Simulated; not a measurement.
C3H4N2S at 3 levels of theory: results, times and hardware

C3H4N2S (SMILES Sc1ncc[nH]1) has 10 atoms, and is taken here as neutral and with spin multiplicity 1. A geometry optimisation at the PBE0-D4/def2-TZVPP level (253 basis functions) needed 74 s, on 4 threads of an Intel Xeon at 2.5 GHz (Skylake/Cascade Lake). Every run below took under five minutes.

Neighbour distances at the start include: C–S 1.77 Å, C–N 1.32 to 1.39 Å, C–C 1.38 Å, S–H 1.36 Å. Geometry optimisations, computed with an electronic-structure code. Each one ran with 4 threads of an Intel Xeon at 2.5 GHz (Skylake/Cascade Lake).

Method   Basis                       Energy (hartree)  Dipole (D)  Wall time
PBE-D4   def2-SVP (108 functions)    −623.69630        2.57        15 s
HF       6-31G* (102 functions)      −622.32295        2.72        21 s
PBE0-D4  def2-TZVPP (253 functions)  −624.12230        2.68        74 s

No ratio to PBE-D4/def2-SVP is drawn for PBE0-D4/def2-TZVPP, since the runs differ in settings.

The PBE0-D4/def2-TZVPP run was launched with:
    dft run input.yaml --threads 4 --pin off --max-ram 10240MiB --backend cpu --events-out ev --progress --plain --runs-dir out

Each time is the wall time of a single run on a shared host, where other jobs can slow it. The program was a development build of December 2026, and later builds may differ in speed. Unless noted, its times include a search for a lower state from other starts. The results hold for the settings shown, and need not be converged.
